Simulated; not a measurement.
How long does CCSD(T) take for B4H2?

B4H2 has 6 atoms, and is taken here with a charge of −1 and with spin multiplicity 2. A run at the CCSD(T)/def2-TZVPPD level (182 basis functions) finished in 4.4 min, on 4 threads of an Arm Neoverse V2, building on an earlier run.

Neighbour distances: B–B 1.60 to 1.71 Å, B–H 1.20 Å. Single points, run with an electronic-structure code. Settings: unrestricted; no search from other starts. Each run used 4 threads of an Arm Neoverse V2.

Method        Basis                        Energy (hartree)  Correlation energy (hartree)  Wall time  Notes
PBE-D4        def2-TZVPD (166 functions)   −100.39203        –                             1.6 s      started from an earlier run
revPBE-D4     def2-TZVPD (166 functions)   −100.54535        –                             1.6 s      started from an earlier run
B97M-V        def2-TZVPD (166 functions)   −100.61180        –                             5.0 s      started from an earlier run
r²SCAN-D4     def2-TZVPD (166 functions)   −100.48989        –                             3.1 s      started from an earlier run
HF            6-31G (40 functions)         −99.72922         –                             0.10 s
CAM-B3LYP-D4  def2-TZVPD (166 functions)   −100.47171        –                             2.1 s      started from an earlier run
LC-ωPBE       def2-TZVPD (166 functions)   −100.44453        –                             1.9 s      started from an earlier run
ωB97X-V       def2-TZVPD (166 functions)   −100.51961        –                             5.5 s      started from an earlier run
PBE-QIDH      def2-TZVPD (166 functions)   −100.37969        –                             2.2 s      4 frozen orbitals; started from an earlier run
MP2           def2-TZVPD (166 functions)   −100.20676        −0.38825                      1.1 s      4 frozen orbitals; started from an earlier run
RPA@PBE       def2-TZVPD (166 functions)   −100.47481        −0.68651                      2.2 s      4 frozen orbitals; started from an earlier run
CCSD(T)       def2-TZVPPD (182 functions)  −100.26495        −0.44616                      4.4 min    4 frozen orbitals; started from an earlier run

No ratio to PBE-D4/def2-TZVPD is drawn for the higher levels, because of different settings or a start from an earlier run. The highest filled level lies above zero in at least one run, where the extra charge is then held only by the finite basis.

The CCSD(T)/def2-TZVPPD run was launched with:
    dft run in.yaml --threads 4 --pin off --events-out ev --progress --plain --max-ram 3916MiB

Times are wall-clock times, each measured once on a shared host, where other jobs can slow it. The times of the program are those of a development build of December 2026. The results hold for the settings shown, and need not be converged.
